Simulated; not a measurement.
# How long does CCSD(T) take for C2H8FInN2Si?

C2H8FInN2Si (SMILES C=[N][In]([NH2])[SiH2]CF) has 15 atoms, and is taken here as neutral and with spin multiplicity 1. A run at the CCSD(T)/def2-TZVPP level (359 basis functions) needed 16 s, on one NVIDIA H100 GPU and 2 threads of an AMD EPYC 7R13 (Zen 3).

Neighbour distances include: In–Si 2.56 Å, In–N 2.00 to 2.09 Å, Si–C 1.91 Å, C–F 1.39 Å. Single points, computed with an electronic-structure code. Settings: core potential. Each run used one NVIDIA H100 GPU and 2 threads of an AMD EPYC 7R13 (Zen 3).

| Method | Basis | Energy (hartree) | Correlation energy (hartree) | HOMO–LUMO gap (eV) | Dipole (D) | Wall time | Notes |
| --- | --- | --- | --- | --- | --- | --- | --- |
| LDA | def2-TZVPP (359 functions) | −766.34550 | – | 2.55 | – | 2.7 s |  |
| revPBE-D4 | def2-TZVPP (359 functions) | −770.04054 | – | 2.74 | – | 2.5 s |  |
| B97M-V | def2-TZVPP (359 functions) | −769.97809 | – | 3.01 | – | 3.5 s |  |
| r²SCAN-D4 | def2-TZVPP (359 functions) | −770.00257 | – | 3.03 | 2.26 | 3.0 s | also forces |
| BHLYP-D4 | def2-TZVPP (359 functions) | −769.88763 | – | 6.53 | – | 2.8 s |  |
| HSE06-D4 | def2-TZVPP (359 functions) | −769.65004 | – | 3.88 | – | 4.6 s |  |
| PBE0-D4 | def2-TZVPP (359 functions) | −769.67282 | – | 4.64 | – | 2.4 s |  |
| PBE-QIDH | def2-TZVPP (359 functions) | −769.33085 | – | – | – | 4.8 s | 14 frozen orbitals |
| MP2 | def2-QZVPP (677 functions) | −768.67974 | −1.68017 | – | – | 5.5 s | 14 frozen orbitals |
| RPA@PBE | def2-TZVPP (359 functions) | −769.09934 | −2.22191 | – | – | 4.4 s | 14 frozen orbitals |
| CCSD(T) | def2-TZVPP (359 functions) | −768.47905 | −1.50298 | – | – | 16 s | 14 frozen orbitals |

No ratio to LDA/def2-TZVPP is drawn for the higher levels, because of different settings or a GPU on a shared host.

The CCSD(T)/def2-TZVPP run was launched with `dft run in.yaml --threads 2 --pin off --events-out ev --progress --plain --max-ram 31744MiB --backend cuda --devices 0, --max-vram 18GiB`.

Each time is the wall time of a single run on a host shared with other jobs, which makes it rough. Other jobs may have used the GPU too. The program was a development build of December 2026, and later builds may differ in speed. Unless noted, its times include a search for a lower state from other starts. Results belong to these settings; their convergence is not shown here.
